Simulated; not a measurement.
What PBE and CCSD(T) cost for GeH7OF

GeH7OF has 10 atoms, and is taken here as neutral and with spin multiplicity 1. A run at the CCSD(T)/def2-TZVPP level (208 basis functions) finished in 72 s, on 4 threads of an Arm Neoverse V2.

Neighbour distances: Ge–F 1.98 Å, Ge–H 1.53 to 1.78 Å, O–H 0.96 to 1.03 Å. No bond of normal length joins GeH4F, H2O and H, which come within 0.95 Å. The geometry comes from a search for a transition state. Single points, computed with an electronic-structure code. Hardware for each run: 4 threads of an Arm Neoverse V2.

Method     Basis                       Energy (hartree)  Correlation energy (hartree)  HOMO–LUMO gap (eV)  Wall time  Notes
BLYP-D4    def2-TZVPP (208 functions)  −2256.33055       –                             –                   1.1 s
PBE-D4     def2-TZVPP (208 functions)  −2255.80287       –                             –                   1.2 s
B97M-V     def2-TZVPP (208 functions)  −2255.84808       –                             –                   4.6 s
r²SCAN-D4  def2-TZVPP (208 functions)  −2256.20878       –                             –                   2.1 s
HF         STO-3G (35 functions)       −2227.50192       –                             –                   0.10 s
B3LYP-D4   def2-TZVPP (208 functions)  −2256.36165       –                             –                   1.8 s
PBE0-D4    def2-TZVPP (208 functions)  −2255.85354       –                             6.98                1.7 s
ωB97M-V    def2-TZVPP (208 functions)  −2256.09834       –                             –                   4.5 s
PBE-QIDH   def2-TZVPP (208 functions)  −2255.49987       –                             –                   2.9 s      11 frozen orbitals
MP2        def2-QZVPP (413 functions)  −2254.92687       −1.15400                      –                   12 s       11 frozen orbitals
RPA@PBE    def2-TZVPP (208 functions)  −2254.99322       −1.33793                      –                   2.9 s      11 frozen orbitals
CCSD(T)    def2-TZVPP (208 functions)  −2254.61337       −0.89178                      –                   72 s       11 frozen orbitals

On like hardware and at like settings, PBE-QIDH/def2-TZVPP took about 2.3 times as long as PBE-D4/def2-TZVPP, RPA@PBE/def2-TZVPP about 2.3 times and CCSD(T)/def2-TZVPP about 58 times. No ratio to PBE-D4/def2-TZVPP is drawn for MP2/def2-QZVPP, since the runs differ in settings.

The CCSD(T)/def2-TZVPP run was launched with:
    dft run in.yaml --threads 4 --pin off --events-out ev --progress --plain --max-ram 9574MiB

Times are wall-clock times, each measured once on a host shared with other jobs, which makes it rough. The times of the program are those of a development build of December 2026. Unless noted, its times include a search for a lower state from other starts. The results hold for the settings shown, and need not be converged.
